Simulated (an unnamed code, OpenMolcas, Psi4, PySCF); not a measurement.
# The cost of calculations on C2H6S

C2H6S has 9 atoms, and is taken here with a charge of −1 and with spin multiplicity 2. A run at the RPA@PBE/def2-SVPD level (115 basis functions) needed 46 s in the unnamed code, on 1 thread of an Arm Neoverse V1.

Neighbour distances: C–S 1.81 Å, C–C 1.51 Å, S–H 1.34 Å, C–H 1.09 Å. Single points, run with the unnamed code. Settings: def2-SVPD (115 functions); unrestricted. Each run used 1 thread of an Arm Neoverse V1.

| Method | Energy (hartree) | Correlation energy (hartree) | Wall time | Notes |
| --- | --- | --- | --- | --- |
| PBE | −477.49798 | – | 23 s |  |
| SVWN5 | −475.65566 | – | 11 s |  |
| r²SCAN | −477.70188 | – | 57 s |  |
| HF | −476.49985 | – | 22 s |  |
| B3LYP | −477.80753 | – | 46 s |  |
| PBE0 | −477.54421 | – | 49 s |  |
| ωB97M-V | −477.69161 | – | 12 min |  |
| B2PLYP | −477.54334 | – | 37 s | 7 frozen orbitals |
| MP2 | −476.96582 | −0.46597 | 28 s | 7 frozen orbitals |
| RPA@PBE | −477.27834 | −0.80974 | 46 s | 7 frozen orbitals |

No ratio to PBE is drawn for the higher levels, because of searches for a lower state. The highest filled level lies above zero in at least one run, where the extra charge is then held only by the finite basis.

The geometry is the same as above. Single points, computed with PySCF 2.14.0. Settings: def2-SVPD (115 functions); unrestricted.

| Method | Energy (hartree) | Notes |
| --- | --- | --- |
| PBE | −477.49798 |  |
| r²SCAN | −477.70188 |  |
| B3LYP | −477.80753 |  |
| B2PLYP | −477.54334 | 7 frozen orbitals |

The highest filled level lies above zero in at least one run, where the extra charge is then held only by the finite basis.

The geometry is the same as above. Single points, run with OpenMolcas 26.06. Settings: def2-SVPD (115 functions); unrestricted. Each one ran with 1 thread of an Arm Neoverse V1.

| Method | Energy (hartree) |
| --- | --- |
| PBE | −477.49798 |
| r²SCAN | −477.70187 |
| HF | −476.49985 |
| B3LYP | −477.80753 |

The highest filled level lies above zero in at least one run, where the extra charge is then held only by the finite basis.

The geometry is the same as above. Single points, computed with Psi4 1.11. Settings: def2-SVPD (115 functions); unrestricted. Each one ran with 1 thread of an Intel Xeon 6975P-C (Granite Rapids).

| Method | Energy (hartree) | Notes |
| --- | --- | --- |
| r²SCAN | −477.70192 | also forces |
| PBE0 | −477.54421 |  |
| B2PLYP | −477.54331 | 7 frozen orbitals; density fitting for correlation |

No ratio to r²SCAN is drawn for PBE0 or B2PLYP, since the runs differ in settings. The highest filled level lies above zero in at least one run, where the extra charge is then held only by the finite basis.

The RPA@PBE run was launched with `dft run input.yaml --threads 1 --pin off --max-ram 3480MiB --events-out events.jsonl --progress --plain --runs-dir runs`.

Each time is the wall time of a single run on a host shared with other jobs, which makes it rough. The unnamed code was a development build of December 2026, and later builds may differ in speed. Unless noted, its times include a search for a lower state from other starts. Results belong to these settings; their convergence is not shown here.
